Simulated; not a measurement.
# The cost of calculations on Os4Ga

The system is a crystal of composition Os4Ga. A run at the r²SCAN level (5 atoms, 12×12×6 k mesh) took 29 s, on 1 thread of an Intel Xeon at 2.7 GHz. Every run below took under five minutes.

Cell: 5 atoms, space group P6/mmm, edges of 4.330, 4.330 and 5.376 Å, angles of 90°, 90° and 120°, 17.46 Å³ per atom. Single points with forces and stress, run with an electronic-structure code. Settings: a 12×12×6 k mesh; no spin polarisation. Each one ran with 1 thread of an Intel Xeon at 2.7 GHz.
- PBE (plane waves to 420 eV with PAW; also bands on a path, DOS, Bader charges, populations and fields on a grid): 88 s; no gap, pressure 0.0 GPa, largest force 0.000 eV/Å
- r²SCAN (plane waves to 500 eV with PAW): 29 s; no gap, pressure −5.3 GPa, largest force 0.337 eV/Å

No ratio is drawn from the two times, since the runs differ in settings.

The r²SCAN run was launched with `dft run input.yaml --threads 1 --pin off --max-ram 2560MiB --backend cpu --events-out ev --progress --plain --runs-dir out`.

Times are wall-clock times, each measured once on a shared host, where other jobs can slow it. The program was a development build of December 2026, and later builds may differ in speed. The results hold for the settings shown, and need not be converged.
